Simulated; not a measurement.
# RuSi11N16 at 3 levels of theory: results, times and hardware

The system is a supercell of composition RuSi11N16 with a charge of −1 per cell. A run at the HSE06 level (28 atoms, 1×1×1 shifted k mesh) needed 39 s, on 8 threads of an AMD EPYC 7R43 (Zen 3), building on an earlier run. Every run below took under a minute.

Cell: 28 atoms, edges of 7.663, 7.663 and 5.852 Å, angles of 90°, 90° and 120°, 10.63 Å³ per atom. Single points with forces, run with an electronic-structure code. Settings: a 1×1×1 shifted k mesh; spin-polarised; total moment held. Hardware for each run: 8 threads of an AMD EPYC 7R43 (Zen 3).

| Method | Basis | Gap (eV) | Largest force (eV/Å) | Net moment (μB) | Wall time | Notes |
| --- | --- | --- | --- | --- | --- | --- |
| PBE | PAW (an earlier set), 550 eV | 0.79 | 0.016 | 1.00 | 5.3 s |  |
| r²SCAN | PAW (an earlier set), 500 eV | 1.34 | 0.382 | 1.00 | 13 s |  |
| HSE06 | PAW (an earlier set), 420 eV | 2.58 | 0.298 | 1.00 | 39 s | started from an earlier run; also populations, field gradients and analysis of states |

No ratio to PBE is drawn for r²SCAN or HSE06, since the runs differ in settings.

The HSE06 run was launched with `dft run input.yaml --threads 8 --pin off --max-ram 18841MiB --backend cpu --events-out ev --progress --plain --runs-dir out`.

Each time is the wall time of a single run on a host shared with other jobs, which makes it rough. The program was a development build of December 2026, and later builds may differ in speed. With spin, its times can include a search for a lower state. Gaps lie between the cell's highest filled and lowest empty level on the k mesh. The 1×1×1 mesh is coarse, and a denser one would cost more. The results hold for the settings shown, and need not be converged.
